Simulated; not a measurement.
# How long does r²SCAN take for SnBi5O2?

The system is a crystal of composition SnBi5O2. A run at the r²SCAN level (8 atoms, 6×6×4 k mesh) needed 23 s, on 1 thread of an Intel Xeon 6975P-C (Granite Rapids). Every run below took under a minute.

Cell: 8 atoms, space group P6mm, edges of 5.576, 5.576 and 8.202 Å, angles of 90°, 90° and 120°, 27.60 Å³ per atom. Single points with forces and stress, run with an electronic-structure code. Settings: a 6×6×4 k mesh; no spin polarisation. Each one ran with 1 thread of an Intel Xeon 6975P-C (Granite Rapids).
- PBE (plane waves to 420 eV with PAW): 11 s; no gap, pressure 0.0 GPa, largest force 0.028 eV/Å
- r²SCAN (plane waves to 500 eV with PAW): 23 s; no gap, pressure −1.5 GPa, largest force 0.361 eV/Å

No ratio is drawn from the two times, since the runs differ in settings.

The r²SCAN run was launched with `dft run input.yaml --threads 1 --pin off --max-ram 2560MiB --backend cpu --events-out ev --progress --plain --runs-dir out`.

Times are wall-clock times, each measured once on a shared host, where other jobs can slow it. The program was a development build of December 2026, and later builds may differ in speed. Results belong to these settings; their convergence is not shown here.
